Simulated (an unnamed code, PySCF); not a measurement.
# The cost of calculations on C6H14S

C6H14S (SMILES CC(C)C(C)(C)S) has 21 atoms, and is taken here as neutral and with spin multiplicity 1. A run at the CCSD(T)/def2-TZVPP level (424 basis functions) took 21 s in the unnamed code, on one NVIDIA H100 GPU and 2 threads of an AMD EPYC 7R13 (Zen 3).

Neighbour distances: C–S 1.84 Å, C–C 1.52 to 1.55 Å, S–H 1.34 Å, C–H 1.09 to 1.10 Å. Single points, computed with the unnamed code. Each run used one NVIDIA H100 GPU and 2 threads of an AMD EPYC 7R13 (Zen 3).

| Method | Basis | Energy (hartree) | Correlation energy (hartree) | HOMO–LUMO gap (eV) | Dipole (D) | Wall time | Notes |
| --- | --- | --- | --- | --- | --- | --- | --- |
| LDA | def2-TZVPP (424 functions) | −631.73803 | – | 4.86 | – | 3.2 s |  |
| revPBE-D4 | def2-TZVPP (424 functions) | −635.27300 | – | 5.01 | – | 4.6 s |  |
| B97M-V | def2-TZVPP (424 functions) | −635.27884 | – | 5.48 | – | 3.8 s |  |
| r²SCAN-D4 | def2-TZVPP (424 functions) | −635.19433 | – | 5.54 | 1.70 | 5.5 s | also forces |
| HSE06-D4 | def2-TZVPP (424 functions) | −634.92488 | – | 6.34 | – | 4.5 s |  |
| PBE0-D4 | def2-TZVPP (424 functions) | −634.94915 | – | 7.12 | – | 2.9 s |  |
| ωB97X-V | def2-TZVPP (424 functions) | −635.24814 | – | 11.52 | – | 4.4 s |  |
| B2PLYP | def2-TZVPP (424 functions) | −635.00481 | – | – | – | 5.5 s | 11 frozen orbitals |
| MP2 | def2-QZVPP (832 functions) | −634.34278 | −1.33347 | – | – | 15 s | 11 frozen orbitals |
| RPA@PBE | def2-TZVPP (424 functions) | −635.02379 | −2.10725 | – | – | 9.0 s | 11 frozen orbitals |
| CCSD(T) | def2-TZVPP (424 functions) | −634.37354 | −1.38649 | – | – | 21 s | 11 frozen orbitals |

No ratio to LDA/def2-TZVPP is drawn for the higher levels, because of different settings or a GPU on a shared host.

Neighbour distances: C–S 1.84 Å, C–C 1.52 to 1.55 Å, S–H 1.34 Å, C–H 1.09 to 1.10 Å. Single points, computed with PySCF 2.14.0. Settings: def2-SVP (172 functions). Hardware for each run: 1 thread of an Intel Xeon at 2.7 GHz.

| Method | Energy (hartree) | HOMO–LUMO gap (eV) | Dipole (D) |
| --- | --- | --- | --- |
| PBE | −634.44745 | 5.19 | 1.52 |
| r²SCAN | −634.78895 | 5.80 | 1.66 |
| B3LYP | −634.98554 | 6.90 | 1.50 |

The CCSD(T)/def2-TZVPP run was launched with `dft run in.yaml --threads 2 --pin off --events-out ev --progress --plain --max-ram 32768MiB --backend cuda --devices 0, --max-vram 18GiB`.

Each time is the wall time of a single run on a host shared with other jobs, which makes it rough. Other jobs may have used the GPU too. The times of the unnamed code are those of a development build of December 2026. Unless noted, its times include a search for a lower state from other starts. Results belong to these settings; their convergence is not shown here.
